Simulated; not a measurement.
# What r²SCAN and CCSD(T) cost for C3H7ClGeO

C3H7ClGeO (SMILES ClCC=C[O][GeH3]) has 13 atoms, and is taken here as neutral and with spin multiplicity 1. A run at the CCSD(T)/def2-SVP level (141 basis functions) finished in 41 s, on 2 threads of an Intel Xeon at 2.7 GHz. Every run below took under a minute.

Neighbour distances include: Ge–O 1.80 Å, C–Cl 1.81 Å, C–O 1.34 Å, C–C 1.34 to 1.48 Å. Single points, run with an electronic-structure code. Each run used 2 threads of an Intel Xeon at 2.7 GHz.
- MP2 (def2-TZVPP, 312 functions; 18 frozen orbitals): 15 s; energy −2728.65989 hartree, correlation energy −1.17554 hartree
- CCSD(T) (def2-SVP, 141 functions; 18 frozen orbitals): 41 s; energy −2727.87317 hartree, correlation energy −1.03674 hartree

No cost ratio is given, since the runs differ in settings.

Another geometry was used too. Neighbour distances include: Ge–O 1.76 Å, C–Cl 1.80 Å, C–O 1.36 Å, C–C 1.33 to 1.48 Å. Single point, computed with an electronic-structure code. Settings: def2-SVP (141 functions); no search from other starts. r²SCAN-D4 took 2.7 s on 2 threads of an Intel Xeon at 2.7 GHz. Result: energy −2730.24068 hartree, HOMO–LUMO gap 5.15 eV.

The CCSD(T)/def2-SVP run was launched with `dft run input.yaml --threads 2 --pin off --max-ram 5220MiB --events-out events.jsonl --progress --plain --runs-dir runs`.

Each time is the wall time of a single run on a host shared with other jobs, which makes it rough. The times of the program are those of a development build of December 2026. Unless noted, its times include a search for a lower state from other starts. The results hold for the settings shown, and need not be converged.
